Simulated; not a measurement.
# The cost of calculations on Ga3P2

Ga3P2 has 5 atoms, and is taken here as neutral and with spin multiplicity 2. A run at the CCSD(T)/def2-SVP level (132 basis functions) needed 59 s, on 4 threads of an Arm Neoverse V2, building on an earlier run. Every run below took under a minute.

Neighbour distances: Ga–Ga 2.83 Å, Ga–P 2.45 to 2.53 Å, P–P 2.16 Å. Single points, computed with an electronic-structure code. Settings: unrestricted; no search from other starts; started from an earlier run. Each run used 4 threads of an Arm Neoverse V2.
- PBE-D4 (def2-TZVP, 218 functions; also forces): 5.5 s; energy −6456.19763 hartree, dipole 0.48 D
- r²SCAN-D4 (def2-TZVP, 218 functions): 17 s; energy −6457.26781 hartree
- HF (def2-TZVP, 218 functions): 12 s; energy −6451.27326 hartree
- PBE0-D4 (def2-TZVP, 218 functions): 16 s; energy −6456.34704 hartree
- r²SCANh-D4 (def2-TZVP, 218 functions): 23 s; energy −6457.22825 hartree
- CCSD(T) (def2-SVP, 132 functions; 37 frozen orbitals): 59 s; energy −6451.14935 hartree, correlation energy −0.86025 hartree

No ratio to PBE-D4/def2-TZVP is drawn for the higher levels, since the runs differ in settings.

The CCSD(T)/def2-SVP run was launched with `dft run in.yaml --threads 4 --pin off --events-out ev --progress --plain --max-ram 4787MiB`.

Times are wall-clock times, each measured once on a host shared with other jobs, which makes it rough. The times of the program are those of a development build of December 2026. The results hold for the settings shown, and need not be converged.
